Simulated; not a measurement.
What LDA and CCSD(T) cost for CH4GaNO

CH4GaNO (SMILES [NH2][GaH][CH]=O) has 8 atoms, and is taken here as neutral and with spin multiplicity 1. A run at the CCSD(T)/def2-TZVPP level (197 basis functions) finished in 63 s, on 2 threads of an Intel Xeon Platinum 8488C (Sapphire Rapids).

Neighbour distances include: Ga–N 1.81 Å, Ga–C 2.03 Å, C–O 1.21 Å, Ga–H 1.56 Å. Single points, run with an electronic-structure code. Hardware for each run: 2 threads of an Intel Xeon Platinum 8488C (Sapphire Rapids).

Method     Basis                       Energy (hartree)  Correlation energy (hartree)  HOMO–LUMO gap (eV)  Dipole (D)  Wall time  Notes
LDA        def2-TZVPP (197 functions)  −2091.01582       –                             2.11                –           1.0 s
revPBE-D4  def2-TZVPP (197 functions)  −2095.22753       –                             2.27                –           1.5 s
B97M-V     def2-TZVPP (197 functions)  −2094.99905       –                             2.77                –           6.5 s
r²SCAN-D4  def2-TZVPP (197 functions)  −2095.30019       –                             2.64                1.65        3.2 s      also forces
HSE06-D4   def2-TZVPP (197 functions)  −2094.94854       –                             3.81                –           2.6 s
PBE0-D4    def2-TZVPP (197 functions)  −2094.95774       –                             4.59                –           2.3 s
ωB97X-V    def2-TZVPP (197 functions)  −2095.16781       –                             9.09                –           6.0 s
PBE-QIDH   def2-TZVPP (197 functions)  −2094.59018       –                             –                   –           4.6 s      12 frozen orbitals
MP2        def2-QZVPP (380 functions)  −2093.98732       −1.12232                      –                   –           18 s       12 frozen orbitals
RPA@PBE    def2-TZVPP (197 functions)  −2094.05088       −1.30151                      –                   –           4.8 s      12 frozen orbitals
CCSD(T)    def2-TZVPP (197 functions)  −2093.69551       −0.87917                      –                   –           63 s       12 frozen orbitals

At the same numerical settings on the same kind of machine, PBE-QIDH/def2-TZVPP took about 4.6 times as long as LDA/def2-TZVPP, RPA@PBE/def2-TZVPP about 4.8 times and CCSD(T)/def2-TZVPP about 63 times. No ratio to LDA/def2-TZVPP is drawn for r²SCAN-D4/def2-TZVPP or MP2/def2-QZVPP, since the runs differ in settings.

The CCSD(T)/def2-TZVPP run was launched with:
    dft run in.yaml --threads 2 --pin off --events-out ev --progress --plain --max-ram 4352MiB

Each time is the wall time of a single run on a host shared with other jobs, which makes it rough. The program was a development build of December 2026, and later builds may differ in speed. Unless noted, its times include a search for a lower state from other starts. The results hold for the settings shown, and need not be converged.
